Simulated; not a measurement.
# How long does r²SCAN take for Zr2TiN3?

The system is a crystal of composition Zr2TiN3. A run at the r²SCAN level (6 atoms, 16×16×16 k mesh) took 1.9 min, on 4 threads of an Arm Neoverse V1. Every run below took under five minutes.

Cell: 6 atoms, space group I4/mmm, edges of 7.110 Å, angles of 154.1°, 154.1° and 37°, 11.42 Å³ per atom. Single points with forces and stress, computed with an electronic-structure code. Settings: no spin polarisation. Hardware for each run: 4 threads of an Arm Neoverse V1.

| Method | Basis | k mesh | Gap (eV) | Pressure (GPa) | Largest force (eV/Å) | Wall time | Notes |
| --- | --- | --- | --- | --- | --- | --- | --- |
| PBE | PAW, 420 eV | 8×8×8 | none | 0.0 | 0.038 | 2.2 s |  |
| r²SCAN | PAW, 500 eV | 16×16×16 | none | −1.9 | 0.117 | 1.9 min | also bands on a path, DOS, Bader charges, populations and fields on a grid |

No cost ratio is given, since the runs differ in settings.

The r²SCAN run was launched with `dft run input.yaml --threads 4 --pin off --max-ram 8192MiB --backend cpu --events-out ev --progress --plain --runs-dir out`.

Times are wall-clock times, each measured once on a host shared with other jobs, which makes it rough. The program was a development build of December 2026, and later builds may differ in speed. The results hold for the settings shown, and need not be converged.
